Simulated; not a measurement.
What PBE and PBE0 cost for RuAl3

RuAl3 has 4 atoms, and is taken here with a charge of −1 and with spin multiplicity 1. A run at the PBE0-D4/def2-TZVPD level (169 basis functions) finished in 2.7 s, on 4 threads of an Arm Neoverse V1, building on an earlier run.

Neighbour distances: Ru–Al 2.28 Å. Single points, run with an electronic-structure code. Settings: def2-TZVPD (169 functions); no search from other starts; core potential; started from an earlier run. Each run used 4 threads of an Arm Neoverse V1.

Method     Energy (hartree)  HOMO–LUMO gap (eV)  Wall time
PBE-D4     −821.96453        1.30                1.9 s
r²SCAN-D4  −822.26754        1.47                4.1 s
PBE0-D4    −821.94763        2.39                2.7 s

No ratio to PBE-D4 is drawn for r²SCAN-D4 or PBE0-D4, because of a start from an earlier run.

The PBE0-D4 run was launched with:
    dft run in.yaml --threads 4 --pin off --events-out ev --progress --plain --max-ram 3916MiB

Each time is the wall time of a single run on a shared host, where other jobs can slow it. The times of the program are those of a development build of December 2026. Results belong to these settings; their convergence is not shown here.
